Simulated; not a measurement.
# CBNZn at 2 levels of theory: results, times and hardware

CBNZn has 4 atoms, and is taken here as neutral and with spin multiplicity 1. A run at the r²SCAN-D4/def2-SVP level (73 basis functions) finished in 2.2 s, on 1 thread of an Arm Neoverse V1.

Neighbour distances include: Zn–C 2.12 Å, Zn–B 2.07 Å, C–N 1.23 Å, B–N 1.39 Å. Single points, run with an electronic-structure code. Each run used 1 thread of an Arm Neoverse V1.
- r²SCAN-D4 (def2-SVP, 73 functions; no search from other starts): 2.2 s; energy −1896.50823 hartree
- HF (STO-3G, 33 functions): 1.6 s; energy −1872.57525 hartree

No cost ratio is given, since the runs differ in settings.

The r²SCAN-D4/def2-SVP run was launched with `dft run input.yaml --threads 1 --pin off --max-ram 2610MiB --events-out events.jsonl --progress --plain --runs-dir runs`.

Times are wall-clock times, each measured once on a shared host, where other jobs can slow it. The program was a development build of December 2026, and later builds may differ in speed. Unless noted, its times include a search for a lower state from other starts. Results belong to these settings; their convergence is not shown here.
